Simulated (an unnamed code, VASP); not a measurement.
# Timings for BaGe2Te3: r²SCAN

The system is a crystal of composition BaGe2Te3. A relaxation of cell and atoms at the r²SCAN+rVV10 level (6 atoms, 6×6×2 k mesh) finished in 66 min in VASP, with 1 MPI rank on an Intel Xeon.

Starting cell: 6 atoms, space group P-3m1, edges of 4.373, 4.373 and 11.112 Å, angles of 90°, 90° and 120°, 30.67 Å³ per atom. Relaxation of cell and atoms, computed with VASP 6.6.1. Settings: plane waves to 550 eV with PAW (Ba_sv, Ge_d, Te); a 6×6×2 k mesh; no spin polarisation. r²SCAN+rVV10 took 66 min with 1 MPI rank on an Intel Xeon. Result: relaxed volume 31.70 Å³/atom, gap 1.30 eV.

The time of r²SCAN+rVV10 includes a first relaxation with PBE, which took 7.1 min.

Starting cell: 6 atoms, edges of 4.363, 4.375 and 11.217 Å, angles of 89.1°, 90.4° and 120.1°, 30.88 Å³ per atom. Relaxation of cell and atoms, computed with the unnamed code. Further output: fields on a grid. Settings: plane waves to 420 eV with PAW; a 6×6×2 k mesh; no spin polarisation. PBEsol result: relaxed volume 30.83 Å³/atom, gap 1.14 eV.

Each step of the r²SCAN+rVV10 run was launched with `mpirun -np 1 vasp_std > vasp.out`.

Times are wall-clock times, each measured once on a shared host, where other jobs can slow it. The unnamed code was a development build of December 2026. Gaps are read on the k mesh, which can miss the band edges. Results belong to these settings; their convergence is not shown here.
